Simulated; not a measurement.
# What PBE and r²SCAN cost for LaPt2B2C

The system is a periodic cell of composition LaPt2B2C. A run at the r²SCAN level (30 atoms, 4×4×4 shifted k mesh) took 26 s, on 8 threads of an Arm Neoverse V1.

Cell: 30 atoms, space group I4/mmm, edges of 8.186 Å, angles of 97.7°, 115.7° and 115.7°, 13.64 Å³ per atom. Single point with forces, stress and fields on a grid, run with an electronic-structure code. Settings: plane waves to 420 eV with PAW; a 4×4×4 k mesh; no spin polarisation. PBE took 16 s on 8 threads of an Arm Neoverse V1. Result: no gap, pressure 0.0 GPa, largest force 0.039 eV/Å.

Another cell: 30 atoms, space group I4/mmm, edges of 8.162 Å, angles of 97.5°, 115.8° and 115.8°, 13.51 Å³ per atom. Single point with forces, stress and fields on a grid, computed with an electronic-structure code. Settings: plane waves to 500 eV with PAW; a 4×4×4 shifted k mesh; no spin polarisation. r²SCAN took 26 s on 8 threads of an Arm Neoverse V1. Result: no gap, pressure 0.0 GPa, largest force 0.049 eV/Å.

The r²SCAN run was launched with `dft run input.yaml --threads 8 --pin off --max-ram 14336MiB --backend cpu --events-out ev --progress --plain --runs-dir out`.

Times are wall-clock times, each measured once on a host shared with other jobs, which makes it rough. The times of the program are those of a development build of December 2026. Results belong to these settings; their convergence is not shown here.
